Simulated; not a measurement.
# How long does B2PLYP take for C6H7N?

C6H7N has 14 atoms, and is taken here with a charge of +1 and with spin multiplicity 2. A run at the B2PLYP/def2-TZVPP level needed 20 s, on 4 threads of an Intel Xeon at 2.5 GHz (Skylake/Cascade Lake).

Neighbour distances: C–N 1.32 Å, C–C 1.36 to 1.43 Å, N–H 1.01 Å, C–H 1.08 Å. Single points, computed with an electronic-structure code. Settings: def2-TZVPP; unrestricted. Hardware for each run: 4 threads of an Intel Xeon at 2.5 GHz (Skylake/Cascade Lake).

| Method | Energy (hartree) | Wall time | Notes |
| --- | --- | --- | --- |
| LDA | −284.83989 | 21 s |  |
| PBE-D4 | −287.08216 | 8.6 s |  |
| r²SCAN-D4 | −287.27816 | 14 s |  |
| B3LYP-D4 | −287.46617 | 12 s |  |
| PBE0-D4 | −287.10611 | 2.3 min |  |
| ωB97M-V | −287.31809 | 24 s |  |
| B2PLYP | −287.18549 | 20 s | 7 frozen orbitals |

No ratio to PBE-D4 is drawn for the higher levels, because of searches for a lower state. A busy host probably lengthened the run of PBE0-D4.

The B2PLYP run was launched with `dft run input.yaml --threads 4 --pin off --max-ram 10240MiB --backend cpu --events-out ev --progress --plain --runs-dir out`.

Times are wall-clock times, each measured once on a host shared with other jobs, which makes it rough. The times of the program are those of a development build of December 2026. Unless noted, its times include a search for a lower state from other starts. The results hold for the settings shown, and need not be converged.
